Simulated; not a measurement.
# How long does r²SCAN take for CH6AlFMgSi?

CH6AlFMgSi has 11 atoms, and is taken here as neutral and with spin multiplicity 1. A run at the r²SCAN-D4/def2-SVP level (112 basis functions) needed 2.5 s, on 2 threads of an Arm Neoverse V2. Every run below took under ten seconds.

Neighbour distances include: Mg–Si 2.56 Å, Mg–Al 2.84 Å, Al–F 1.76 Å, Mg–F 2.04 Å. Single points, run with an electronic-structure code. Each one ran with 2 threads of an Arm Neoverse V2.
- r²SCAN-D4 (def2-SVP, 112 functions; no search from other starts): 2.5 s; energy −873.10080 hartree
- HF (STO-3G, 43 functions): 0.18 s; energy −860.69086 hartree

No ratio is drawn from the two times, since the runs differ in settings.

The r²SCAN-D4/def2-SVP run was launched with `dft run input.yaml --threads 2 --pin off --max-ram 4350MiB --events-out events.jsonl --progress --plain --runs-dir runs`.

Each time is the wall time of a single run on a shared host, where other jobs can slow it. The times of the program are those of a development build of December 2026. Unless noted, its times include a search for a lower state from other starts. Results belong to these settings; their convergence is not shown here.
